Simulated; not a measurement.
# Pt10Se20: results and run times by method

The system is a sheet of composition Pt10Se20. A run at the r²SCAN level (30 atoms, 10×10×1 k mesh) took 8.9 min, on 8 threads of an Arm Neoverse N1.

Cell: 30 atoms, edges of 3.727, 3.727 and 66.340 Å, angles of 90°, 90° and 120°. Single points with analysis of states, computed with an electronic-structure code. Settings: a 10×10×1 k mesh; no spin polarisation. Each one ran with 8 threads of an Arm Neoverse N1.

| Method | Basis | Gap (eV) | Wall time | Notes |
| --- | --- | --- | --- | --- |
| LDA | PAW, 420 eV | none | 6.7 min | also fields on a grid |
| PBE | PAW, 420 eV | none | 5.7 min |  |
| r²SCAN | PAW, 500 eV | none | 8.9 min |  |

No ratio to PBE is drawn for r²SCAN, since the runs differ in settings.

The r²SCAN run was launched with `dft run input.yaml --threads 8 --pin off --max-ram 28672MiB --backend cpu --events-out ev --progress --plain --runs-dir out`.

Each time is the wall time of a single run on a host shared with other jobs, which makes it rough. The times of the program are those of a development build of December 2026. The results hold for the settings shown, and need not be converged.
